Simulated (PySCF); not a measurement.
# Timings for TlS: PBE, ωB97X and more

TlS has 2 atoms, and is taken here with a charge of +1 and with spin multiplicity 1. A run at the ωB97X level (44 basis functions) needed 0.70 s in PySCF, on 2 threads of an Arm Neoverse V2, building on an earlier run. Every run below took under ten seconds.

Neighbour distances: Tl–S 2.42 Å. Single points with forces, computed with PySCF 2.14.0. Settings: Tl def2-SVP with ECP60, S def2-SVP (44 functions); density fitting; started from an earlier run. Hardware for each run: 2 threads of an Arm Neoverse V2.

| Method | Energy (hartree) | HOMO–LUMO gap (eV) | Wall time |
| --- | --- | --- | --- |
| BP86 | −570.36836 | – | 4.4 s |
| PBE | −570.04515 | – | 4.1 s |
| ωB97X | −570.25065 | 5.82 | 0.70 s |

No ratio to PBE is drawn for ωB97X, because of a start from an earlier run.

The ωB97X run was launched with `OMP_NUM_THREADS=2 python run.py`.

Each time is the wall time of a single run on a host shared with other jobs, which makes it rough. Results belong to these settings; their convergence is not shown here.
